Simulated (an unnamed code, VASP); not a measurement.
# Sr2OsO3Br: results and run times by method

The system is a crystal of composition Sr2OsO3Br. A run at the r²SCAN level (14 atoms, 9×9×3 k mesh) took 2.9 min in the unnamed code, on 1 thread of an Arm Neoverse V1, building on an earlier run.

Cell: 14 atoms, space group P4/nmm, edges of 3.971, 3.971 and 15.306 Å, angles of 90°, 17.24 Å³ per atom. Single point with forces, stress and fields on a grid, run with VASP 6.6.1. Settings: plane waves to 520 eV with PAW (Br, O, Os, Sr_sv); a 9×9×3 k mesh; no spin polarisation; PBEsol. Result: no gap, pressure 1.2 GPa, largest force 3.804 eV/Å.

The forces show that the atoms are well away from equilibrium.

Another cell: 14 atoms, space group P4/nmm, edges of 3.953, 3.953 and 15.238 Å, angles of 90°, 17.01 Å³ per atom. Single point with forces, stress, bands on a path, DOS, populations and fields on a grid, run with the unnamed code. Settings: plane waves to 500 eV with PAW; a 9×9×3 k mesh; no spin polarisation; started from an earlier run. r²SCAN took 2.9 min on 1 thread of an Arm Neoverse V1. Result: no gap, pressure 4.4 GPa, largest force 4.170 eV/Å.

The forces show that the atoms are well away from equilibrium.

The r²SCAN run was launched with `dft run input.yaml --threads 1 --pin off --max-ram 2560MiB --backend cpu --events-out ev --progress --plain --runs-dir out`.

Times are wall-clock times, each measured once on a host shared with other jobs, which makes it rough. The unnamed code was a development build of December 2026, and later builds may differ in speed. The results hold for the settings shown, and need not be converged.
